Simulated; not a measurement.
# How long does RPA@PBE take for Ge3Sb2?

Ge3Sb2 has 5 atoms, and is taken here with a charge of −1 and with spin multiplicity 2. A run at the RPA@PBE/def2-TZVPD level (274 basis functions) took 29 s, on 4 threads of an Arm Neoverse V1, building on an earlier run. Every run below took under a minute.

Neighbour distances: Sb–Sb 2.90 Å, Ge–Sb 2.72 to 2.86 Å, Ge–Ge 2.51 Å. Single points, computed with an electronic-structure code. Settings: unrestricted; no search from other starts. Hardware for each run: 4 threads of an Arm Neoverse V1.

| Method | Basis | Energy (hartree) | Correlation energy (hartree) | Wall time | Notes |
| --- | --- | --- | --- | --- | --- |
| PBE-D4 | def2-TZVPD (274 functions) | −6710.81352 | – | 16 s | core potential; started from an earlier run; also forces |
| B97M-V | def2-TZVPD (274 functions) | −6710.52830 | – | 51 s | core potential; started from an earlier run |
| r²SCAN-D4 | def2-TZVPD (274 functions) | −6711.89601 | – | 33 s | core potential; started from an earlier run |
| HF | STO-3G (108 functions) | −18657.97136 | – | 6.0 s |  |
| BHLYP-D4 | def2-TZVPD (274 functions) | −6711.53601 | – | 35 s | core potential; started from an earlier run |
| PBE0-D4 | def2-TZVPD (274 functions) | −6710.97525 | – | 33 s | core potential; started from an earlier run |
| B2PLYP | def2-TZVPD (274 functions) | −6710.21265 | – | 46 s | 35 frozen orbitals; core potential; started from an earlier run |
| MP2 | def2-TZVPD (274 functions) | −6706.21296 | −1.45343 | 39 s | 35 frozen orbitals; core potential; started from an earlier run |
| RPA@PBE | def2-TZVPD (274 functions) | −6706.64423 | −1.98222 | 29 s | 35 frozen orbitals; core potential; started from an earlier run |

No ratio to PBE-D4/def2-TZVPD is drawn for the higher levels, since the runs differ in settings. The highest filled level lies above zero in at least one run, where the extra charge is then held only by the finite basis.

The RPA@PBE/def2-TZVPD run was launched with `dft run in.yaml --threads 4 --pin off --events-out ev --progress --plain --max-ram 4787MiB`.

Each time is the wall time of a single run on a shared host, where other jobs can slow it. The times of the program are those of a development build of December 2026. The results hold for the settings shown, and need not be converged.
